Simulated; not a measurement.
# The cost of calculations on CrH

CrH (SMILES [CrH]) has 2 atoms, and is taken here as neutral and with spin multiplicity 6, which need not be its ground state. A geometry optimisation at the B2PLYP/def2-TZVPP level (78 basis functions) needed 14 s, on 2 threads of an Intel Xeon Platinum 8488C (Sapphire Rapids). Every run below took under a minute.

Neighbour distances at the start: Cr–H 1.66 Å. Geometry optimisations, computed with an electronic-structure code. Settings: def2-TZVPP (78 functions); unrestricted. Each run used 2 threads of an Intel Xeon Platinum 8488C (Sapphire Rapids).
- PBE-D4: 9.6 s; energy −1044.78218 hartree, dipole 2.75 D
- r²SCAN-D4: 5.7 s; energy −1044.99449 hartree, dipole 2.89 D
- B2PLYP (5 frozen orbitals): 14 s; energy −1044.83439 hartree

No ratio to PBE-D4 is drawn for r²SCAN-D4 or B2PLYP, because of possibly different numbers of steps.

Neighbour distances at the start: Cr–H 1.65 Å. Geometry optimisations, computed with an electronic-structure code. Settings: unrestricted.
- LDA (def2-SVP, 36 functions): 9.7 s on 1 thread of an Intel Xeon at 2.5 GHz (Skylake/Cascade Lake); energy −1042.58769 hartree, dipole 2.71 D
- HF (def2-SVP, 36 functions): 10 s on 1 thread of an Intel Xeon at 2.5 GHz (Skylake/Cascade Lake); energy −1043.73255 hartree, dipole 4.34 D
- PBE0-D4 (def2-TZVPP, 78 functions): 4.3 s on 2 threads of an Intel Xeon Platinum 8488C (Sapphire Rapids); energy −1044.80475 hartree, dipole 3.26 D

No ratio to LDA/def2-SVP is drawn for PBE0-D4/def2-TZVPP, since the runs differ in hardware and settings.

The B2PLYP/def2-TZVPP run was launched with `dft run input.yaml --threads 2 --pin off --max-ram 5120MiB --backend cpu --events-out ev --progress --plain --runs-dir out`.

Each time is the wall time of a single run on a host shared with other jobs, which makes it rough. The times of the program are those of a development build of December 2026. Unless noted, its times include a search for a lower state from other starts. Results belong to these settings; their convergence is not shown here.
